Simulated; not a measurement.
# How long does PBE0 take for C2H?

C2H has 3 atoms, and is taken here with a charge of +2 and with spin multiplicity 2. A run at the PBE0/def2-TZVPD level (83 basis functions) finished in 16 s, on 1 thread of an Intel Xeon at 2.5 GHz (Skylake/Cascade Lake). Every run below took under a minute.

Neighbour distances: C–C 1.32 Å, C–H 1.10 Å. Single point, run with an electronic-structure code. Settings: STO-3G (11 functions); restricted open-shell; no search from other starts. revPBE0-D3(BJ) took 0.20 s on 4 threads of an AMD EPYC 7R43 (Zen 3). Result: energy −74.38000 hartree.

Another geometry was used too. Neighbour distances: C–C 1.26 Å, C–H 1.10 Å. Single point, computed with an electronic-structure code. Settings: def2-TZVPD (83 functions); unrestricted. PBE0 took 16 s on 1 thread of an Intel Xeon at 2.5 GHz (Skylake/Cascade Lake). Result: energy −75.31270 hartree.

⟨S²⟩ of the unrestricted determinant reaches 1.75, against 0.75 for a pure spin state.

The PBE0/def2-TZVPD run was launched with `dft run input.yaml --threads 1 --pin off --max-ram 2610MiB --events-out events.jsonl --progress --plain --runs-dir runs`.

Each time is the wall time of a single run on a shared host, where other jobs can slow it. The program was a development build of December 2026, and later builds may differ in speed. Unless noted, its times include a search for a lower state from other starts. The results hold for the settings shown, and need not be converged.
